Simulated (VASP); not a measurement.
# FeC2N2 at 2 levels of theory: results, times and hardware

The system is a crystal of composition FeC2N2. A run at the r²SCAN level (10 atoms, 5×5×5 k mesh) finished in 11 min in VASP, with 1 MPI rank on an Intel Xeon.

Starting cell: 10 atoms, space group P-43m, edges of 5.863 Å, angles of 90°, 20.16 Å³ per atom. Relaxation of cell and atoms, run with VASP 6.6.1. Further output: populations. Settings: plane waves to 600 eV with PAW (C, Fe, N); a 6×6×6 k mesh; spin-polarised. PBE took 30 min with 1 MPI rank on an AMD EPYC (Zen 5). Result: relaxed volume 20.32 Å³/atom, gap 0.07 eV, net moment 8.00 μB.

Another cell: 10 atoms, space group P-43m, edges of 5.849 Å, angles of 90°, 20.01 Å³ per atom. Single point with forces, stress and fields on a grid, run with VASP 6.6.1. Settings: plane waves to 660 eV with PAW (C, Fe, N); a 5×5×5 k mesh; no spin polarisation. r²SCAN took 11 min with 1 MPI rank on an Intel Xeon. Result: no gap, pressure −1.5 GPa, largest force 6.319 eV/Å.

The forces show that the atoms are well away from equilibrium. The time of r²SCAN includes a first step with PBE, which took 4.6 min.

Each step of the r²SCAN run was launched with `mpirun -np 1 vasp_std > vasp.out`.

Times are wall-clock times, each measured once on a shared host, where other jobs can slow it. Gaps are read on the k mesh, which can miss the band edges. Results belong to these settings; their convergence is not shown here.
